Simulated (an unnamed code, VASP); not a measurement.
# The cost of calculations on SnC2

The system is a crystal of composition SnC2.

Cell: 6 atoms, space group Pnnm, edges of 4.333, 5.430 and 3.448 Å, angles of 90°, 13.52 Å³ per atom. Single points with forces and stress, run with VASP 6.6.1. Settings: a 10×8×12 k mesh; no spin polarisation.
- PBE (plane waves to 1300 eV with PAW (C_h, Sn_d)): 25 min with 1 MPI rank on an Intel Xeon; no gap, pressure 0.0 GPa, largest force 0.019 eV/Å
- revPBE (plane waves to 600 eV with PAW (C, Sn_d)): 5.0 min with 1 MPI rank on an Intel Xeon (Emerald Rapids); no gap, pressure 2.2 GPa, largest force 0.244 eV/Å

No ratio is drawn from the two times, since the runs differ in hardware and settings.

Another cell: 6 atoms, space group Pnnm, edges of 4.327, 5.444 and 3.440 Å, angles of 90°, 13.50 Å³ per atom. Single point with forces and stress, computed with the unnamed code. Settings: plane waves to 500 eV with PAW; an 8×6×10 k mesh; no spin polarisation; r²SCAN. Result: no gap, pressure −3.3 GPa, largest force 0.140 eV/Å.

The r²SCAN run was launched with `dft run input.yaml --threads 1 --pin off --max-ram 2560MiB --backend cpu --events-out ev --progress --plain --runs-dir out`.

Each time is the wall time of a single run on a shared host, where other jobs can slow it. The results hold for the settings shown, and need not be converged.
